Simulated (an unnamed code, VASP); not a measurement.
# KMgF3 at 2 levels of theory: results, times and hardware

The system is a crystal of composition KMgF3. A relaxation of cell and atoms at the r²SCAN+rVV10 level (10 atoms, 6×6×6 k mesh) took 28 min in VASP, with 1 MPI rank on an AMD EPYC (Zen 5).

Starting cell: 10 atoms, space group Pm-3m, edges of 5.644 Å, angles of 60°, 12.71 Å³ per atom. Relaxation of cell and atoms, run with VASP 6.6.1. Settings: plane waves to 660 eV with PAW (F, K_sv, Mg); a 6×6×6 k mesh; no spin polarisation. r²SCAN+rVV10 took 28 min with 1 MPI rank on an AMD EPYC (Zen 5). Result: relaxed volume 12.33 Å³/atom, gap 8.39 eV.

The time of r²SCAN+rVV10 includes a first relaxation with PBE, which took 3.1 min.

Starting cell: 10 atoms, space group Fm-3m, edges of 5.626 Å, angles of 60°, 12.59 Å³ per atom. Relaxation of cell and atoms, computed with the unnamed code. Settings: plane waves to 420 eV with PAW; a 4×4×4 k mesh; no spin polarisation; PBEsol. Result: relaxed volume 12.71 Å³/atom, gap 7.12 eV.

Each step of the r²SCAN+rVV10 run was launched with `mpirun -np 1 vasp_std > vasp.out`.

Each time is the wall time of a single run on a shared host, where other jobs can slow it. The unnamed code was a development build of December 2026. Gaps are read on the k mesh, which can miss the band edges. Results belong to these settings; their convergence is not shown here.
